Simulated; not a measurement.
# The cost of calculations on CGeP

CGeP has 3 atoms, and is taken here with a charge of +1 and with spin multiplicity 3, which need not be its ground state. A run at the CCSDT(Q)/cc-pVTZ level (107 basis functions) finished in 21 s, on one NVIDIA H100 GPU and 2 threads of an AMD EPYC 7R13 (Zen 3).

Neighbour distances: Ge–C 1.86 Å, C–P 1.57 Å. Single points, run with an electronic-structure code.

| Method | Basis | Energy (hartree) | Correlation energy (hartree) | Wall time | Hardware | Notes |
| --- | --- | --- | --- | --- | --- | --- |
| PBE | cc-pVTZ (107 functions) | −2455.55774 | – | 2.8 s | 1 × NVIDIA H100 + 2 threads, AMD EPYC 7R13 (Zen 3) | unrestricted |
| r²SCAN | cc-pVTZ (107 functions) | −2456.01335 | – | 4.0 s | 1 × NVIDIA H100 + 2 threads, AMD EPYC 7R13 (Zen 3) | unrestricted |
| HF | cc-pVTZ (107 functions) | −2453.64785 | – | 29 s | 1 thread, AMD EPYC 7R13 (Zen 3) | unrestricted |
| B3LYP | cc-pVTZ (107 functions) | −2456.14059 | – | 10 s | 1 × NVIDIA H100 + 2 threads, AMD EPYC 7R13 (Zen 3) | unrestricted |
| PBE0 | cc-pVTZ (107 functions) | −2455.63313 | – | 1.8 s | 1 × NVIDIA H100 + 2 threads, AMD EPYC 7R13 (Zen 3) | unrestricted |
| ωB97M-V | cc-pVTZ (107 functions) | −2455.93276 | – | 14 s | 1 × NVIDIA H100 + 2 threads, AMD EPYC 7R13 (Zen 3) | unrestricted |
| B2PLYP | cc-pVTZ (107 functions) | −2455.51038 | – | 14 s | 1 × NVIDIA H100 + 2 threads, AMD EPYC 7R13 (Zen 3) | 20 frozen orbitals; unrestricted |
| MP2 | 6-31G* (69 functions) | −2453.51576 | −0.24348 | 20 s | 1 thread, Arm Neoverse V1 | 20 frozen orbitals; restricted open-shell |
| RPA@PBE | cc-pVTZ (107 functions) | −2454.15599 | −0.58770 | 6.0 s | 1 × NVIDIA H100 + 2 threads, AMD EPYC 7R13 (Zen 3) | 20 frozen orbitals; unrestricted |
| CCSD(T) | cc-pVTZ (107 functions) | −2453.99605 | −0.36918 | 8.0 s | 1 × NVIDIA H100 + 2 threads, AMD EPYC 7R13 (Zen 3) | 20 frozen orbitals; unrestricted |
| CCSDT(Q) | cc-pVTZ (107 functions) | −2454.00212 | −0.37526 | 21 s | 1 × NVIDIA H100 + 2 threads, AMD EPYC 7R13 (Zen 3) | 20 frozen orbitals; unrestricted |

No ratio to PBE/cc-pVTZ is drawn for the higher levels, because of different hardware or settings or searches for a lower state. Some correlated runs don't start from the lowest Hartree–Fock determinant. ⟨S²⟩ of the unrestricted determinant reaches 2.36, against 2.00 for a pure spin state. CCSDT(Q)/cc-pVTZ lies 6.07 millihartree below CCSD(T)/cc-pVTZ. The T1 diagnostic reaches 0.083, so coupled cluster is less dependable here than usual.

The CCSDT(Q)/cc-pVTZ run was launched with `dft run in.yaml --threads 2 --pin off --events-out ev --progress --plain --max-ram 16896MiB --backend cuda --devices 0, --max-vram 18GiB`.

Times are wall-clock times, each measured once on a host shared with other jobs, which makes it rough. Other jobs may have used the GPU too. The program was a development build of December 2026, and later builds may differ in speed. Unless noted, its times include a search for a lower state from other starts. The results hold for the settings shown, and need not be converged.
